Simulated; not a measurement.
# Timings for C3H7NO2: PBE, CCSD(T) and more

C3H7NO2 (SMILES CC(O)NC=O) has 13 atoms, and is taken here as neutral and with spin multiplicity 1. A run at the CCSD(T)/def2-TZVPP level (284 basis functions) finished in 2.7 min, on 4 threads of an Intel Xeon 6975P-C (Granite Rapids).

Neighbour distances include: C–O 1.21 to 1.42 Å, C–N 1.36 to 1.43 Å, C–C 1.51 Å, O–H 0.96 Å. Single points, run with an electronic-structure code. Each run used 4 threads of an Intel Xeon 6975P-C (Granite Rapids).

| Method | Basis | Energy (hartree) | Correlation energy (hartree) | HOMO–LUMO gap (eV) | Dipole (D) | Wall time | Notes |
| --- | --- | --- | --- | --- | --- | --- | --- |
| PBE-D4 | def2-TZVPP (284 functions) | −323.50716 | – | 5.24 | 3.59 | 1.8 s | also forces |
| r²SCAN-D4 | def2-TZVPP (284 functions) | −323.70375 | – | 5.84 | 3.68 | 3.0 s | also forces |
| PBE0-D4 | def2-TZVPP (284 functions) | −323.51864 | – | 7.99 | – | 1.9 s |  |
| ωB97M-V | def2-TZVPP (284 functions) | −323.75525 | – | 12.14 | 3.65 | 6.5 s | also forces |
| ωB97X-V | def2-TZVPP (284 functions) | −323.77437 | – | 12.63 | – | 4.7 s |  |
| B2PLYP | def2-TZVPP (284 functions) | −323.62885 | – | – | – | 3.8 s | 6 frozen orbitals |
| MP2 | def2-QZVPP (552 functions) | −323.27737 | −1.26509 | – | – | 19 s | 6 frozen orbitals |
| CCSD(T) | def2-TZVPP (284 functions) | −323.25595 | −1.25863 | – | – | 2.7 min | 6 frozen orbitals |

With matching settings and hardware, r²SCAN-D4/def2-TZVPP took about 1.7 times as long as PBE-D4/def2-TZVPP, and ωB97M-V/def2-TZVPP about 3.7 times. No ratio to PBE-D4/def2-TZVPP is drawn for the other higher levels, since the runs differ in settings.

The CCSD(T)/def2-TZVPP run was launched with `dft run in.yaml --threads 4 --pin off --events-out ev --progress --plain --max-ram 10444MiB`.

Each time is the wall time of a single run on a shared host, where other jobs can slow it. The times of the program are those of a development build of December 2026. Unless noted, its times include a search for a lower state from other starts. Results belong to these settings; their convergence is not shown here.
